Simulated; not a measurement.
# The cost of calculations on AlSiH4O

AlSiH4O has 7 atoms, and is taken here as neutral and with spin multiplicity 2. A run at the CCSD(T)/def2-TZVPP level (171 basis functions) took 48 s, on 2 threads of an Intel Xeon 6975P-C (Granite Rapids).

Neighbour distances: Al–Si 2.50 Å, Al–O 1.70 Å, Si–H 1.49 Å, O–H 0.96 Å. Single points, computed with an electronic-structure code. Settings: def2-TZVPP (171 functions); unrestricted. Each one ran with 2 threads of an Intel Xeon 6975P-C (Granite Rapids).
- PBE-D4: 2.8 s; energy −609.24425 hartree
- r²SCAN-D4: 5.5 s; energy −609.52063 hartree
- B3LYP-D4: 3.9 s; energy −609.66764 hartree
- PBE0-D4: 3.9 s; energy −609.29517 hartree
- ωB97M-V: 11 s; energy −609.53547 hartree
- CCSD(T) (11 frozen orbitals): 48 s; energy −608.59428 hartree, correlation energy −0.47744 hartree

No ratio to PBE-D4 is drawn for the higher levels, because of different settings or searches for a lower state.

The CCSD(T) run was launched with `dft run in.yaml --threads 2 --pin off --events-out ev --progress --plain --max-ram 4352MiB`.

Times are wall-clock times, each measured once on a host shared with other jobs, which makes it rough. The program was a development build of December 2026, and later builds may differ in speed. Unless noted, its times include a search for a lower state from other starts. Results belong to these settings; their convergence is not shown here.
